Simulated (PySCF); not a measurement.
# C7H10O: results and run times by method

C7H10O (SMILES C=CC(=O)C(=C)CC) has 18 atoms, and is taken here as neutral and with spin multiplicity 1. An NMR calculation at the PBE0/pcSseg-1 level (186 basis functions) finished in 24 s in PySCF, on 1 thread of an Arm Neoverse V1.

Neighbour distances: C–O 1.21 Å, C–C 1.33 to 1.53 Å, C–H 1.08 to 1.09 Å. NMR calculations, run with PySCF 2.14.0 (with in-house routines). Settings: density fitting. Each one ran with 1 thread of an Arm Neoverse V1.

| Method | Basis | Mean C shielding (ppm) | Mean H shielding (ppm) | HOMO–LUMO gap (eV) | Wall time | Notes |
| --- | --- | --- | --- | --- | --- | --- |
| OLYP | 6-31G-J (136 functions) | 76.9 | 29.05 | 2.91 | 32 s |  |
| CAM-B3LYP | pcSseg-1 (186 functions) | 65.9 | 27.80 | 8.03 | 34 s | also field gradients |
| PBE0 | pcSseg-1 (186 functions) | 69.9 | 27.70 | 5.41 | 24 s |  |

No ratio to OLYP/6-31G-J is drawn for CAM-B3LYP/pcSseg-1 or PBE0/pcSseg-1, since the runs differ in settings.

Times are wall-clock times, each measured once on a shared host, where other jobs can slow it. Results belong to these settings; their convergence is not shown here.
